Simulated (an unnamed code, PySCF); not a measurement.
# Timings for C3H5ClOSi: r²SCAN, CCSD(T) and more

C3H5ClOSi (SMILES ClC1C=CO[SiH2]1) has 11 atoms, and is taken here as neutral and with spin multiplicity 1. A run at the CCSD(T)/def2-SVP level (117 basis functions) finished in 12 s in the unnamed code, on 2 threads of an Intel Xeon at 2.7 GHz.

Neighbour distances include: C–Cl 1.85 Å, Si–O 1.73 Å, Si–C 1.91 Å, C–O 1.37 Å. Single points, run with the unnamed code. Each run used 2 threads of an Intel Xeon at 2.7 GHz.

| Method | Basis | Energy (hartree) | Correlation energy (hartree) | Wall time | Notes |
| --- | --- | --- | --- | --- | --- |
| MP2 | def2-TZVPP (278 functions) | −940.93875 | −1.02149 | 9.6 s | 14 frozen orbitals |
| CCSD(T) | def2-SVP (117 functions) | −940.31575 | −0.88648 | 12 s | 14 frozen orbitals |

No ratio is drawn from the two times, since the runs differ in settings.

Another geometry was used too. Neighbour distances include: C–Cl 1.81 Å, Si–O 1.65 Å, Si–C 1.93 Å, C–O 1.36 Å. NMR calculation with field gradients, computed with PySCF 2.14.0 (with in-house routines). Settings: pcSseg-1 (141 functions); density fitting; PBE0. Result: mean C shielding 79.3 ppm, mean H shielding 26.32 ppm, HOMO–LUMO gap 6.68 eV.

Neighbour distances include: C–Cl 1.81 Å, Si–O 1.65 Å, Si–C 1.93 Å, C–O 1.36 Å. Single point, run with the unnamed code. Settings: def2-SVP (117 functions); no search from other starts. r²SCAN-D4 took 2.0 s on 2 threads of an Intel Xeon at 2.7 GHz. Result: energy −941.70342 hartree.

The CCSD(T)/def2-SVP run was launched with `dft run input.yaml --threads 2 --pin off --max-ram 4350MiB --events-out events.jsonl --progress --plain --runs-dir runs`.

Each time is the wall time of a single run on a host shared with other jobs, which makes it rough. The unnamed code was a development build of December 2026, and later builds may differ in speed. Unless noted, its times include a search for a lower state from other starts. The results hold for the settings shown, and need not be converged.
